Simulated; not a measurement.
LiPd: results and run times by method

The system is a crystal of composition LiPd. A relaxation of cell and atoms at the r²SCAN level (2 atoms, 18×18×10 k mesh) needed 61 s, on 1 thread of an Intel Xeon Platinum 8488C (Sapphire Rapids). Every run below took under five minutes.

Starting cell: 2 atoms, space group P-6m2, edges of 2.767, 2.767 and 4.131 Å, angles of 90°, 90° and 120°, 13.70 Å³ per atom. Relaxations of cell and atoms, computed with an electronic-structure code. Settings: no spin polarisation.

Method  Basis                         k mesh    Relaxed volume (Å³/atom)  Gap (eV)  Wall time  Hardware
LDA     PAW (an earlier set), 420 eV  13×13×8   12.96                     none      12 s       2 threads, Arm Neoverse V2
PBE     PAW (an earlier set), 420 eV  13×13×8   14.12                     none      10 s       2 threads, Arm Neoverse V2
r²SCAN  PAW, 500 eV                   18×18×10  13.72                     none      61 s       1 thread, Intel Xeon Platinum 8488C (Sapphire Rapids)

No ratio to PBE is drawn for r²SCAN, since the runs differ in hardware and settings.

The r²SCAN run was launched with:
    dft run input.yaml --threads 1 --pin off --max-ram 2560MiB --backend cpu --events-out ev --progress --plain --runs-dir out

Each time is the wall time of a single run on a shared host, where other jobs can slow it. The program was a development build of December 2026, and later builds may differ in speed. The results hold for the settings shown, and need not be converged.
